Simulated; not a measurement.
# The cost of calculations on CsUVO6

The system is a periodic cell of composition CsUVO6. A run at the r²SCAN level (36 atoms, 3×3×2 k mesh) finished in 11 min, on 1 thread of an Arm Neoverse V2.

Starting cell: 36 atoms, space group P2_1/c, edges of 7.308, 8.437 and 10.521 Å, angles of 90°, 106.1° and 90°, 17.31 Å³ per atom. Relaxation of the atoms, computed with an electronic-structure code. Further output: populations, fields on a grid and field gradients. Settings: plane waves to 420 eV with PAW; a 3×3×2 k mesh; no spin polarisation. PBE took 8.8 min on 1 thread of an Arm Neoverse V2. Result: gap 2.02 eV.

Cell: 36 atoms, space group P2_1/c, edges of 7.308, 8.437 and 10.521 Å, angles of 90°, 106.1° and 90°, 17.31 Å³ per atom. Single point with forces, stress, populations and field gradients, run with an electronic-structure code. Settings: plane waves to 500 eV with PAW; a 3×3×2 k mesh; no spin polarisation. r²SCAN took 11 min on 1 thread of an Arm Neoverse V2. Result: gap 2.34 eV, pressure −1.2 GPa, largest force 0.629 eV/Å.

The forces show that the atoms are well away from equilibrium.

The r²SCAN run was launched with `dft run input.yaml --threads 1 --pin off --max-ram 3072MiB --backend cpu --events-out ev --progress --plain --runs-dir out`.

Each time is the wall time of a single run on a host shared with other jobs, which makes it rough. The program was a development build of December 2026, and later builds may differ in speed. Gaps are read on the k mesh, which can miss the band edges. Results belong to these settings; their convergence is not shown here.
